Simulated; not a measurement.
# CH4Cl2FGa at 2 levels of theory: results, times and hardware

CH4Cl2FGa has 9 atoms, and is taken here as neutral and with spin multiplicity 1. A geometry optimisation at the PBE0-D4/def2-SVP level (116 basis functions) finished in 30 s, on 2 threads of an Arm Neoverse V2. Every run below took under a minute.

Neighbour distances at the start: Ga–Cl 2.14 Å, Ga–C 1.97 Å, F–H 0.91 Å, C–H 1.10 Å. No bond of normal length joins CH3Cl2Ga and HF, which come within 2.15 Å. Geometry optimisation, computed with an electronic-structure code. Settings: def2-SVP (116 functions). PBE0-D4 took 30 s on 2 threads of an Arm Neoverse V2. Result: energy −2984.40428 hartree, dipole 4.99 D.

Neighbour distances at the start: Ga–Cl 2.16 Å, Ga–C 1.98 Å, F–H 0.93 Å, C–H 1.10 Å. No bond of normal length joins CH3Cl2Ga and HF, which come within 2.11 Å. Geometry optimisation, computed with an electronic-structure code. Settings: def2-SVP (116 functions). B3LYP took 56 s on 4 threads of an Intel Xeon Platinum 8488C (Sapphire Rapids). Result: energy −2985.17805 hartree, dipole 2.38 D.

The PBE0-D4 run was launched with `dft run input.yaml --threads 2 --pin off --max-ram 3072MiB --backend cpu --events-out ev --progress --plain --runs-dir out`.

Times are wall-clock times, each measured once on a shared host, where other jobs can slow it. The times of the program are those of a development build of December 2026. Unless noted, its times include a search for a lower state from other starts. Results belong to these settings; their convergence is not shown here.
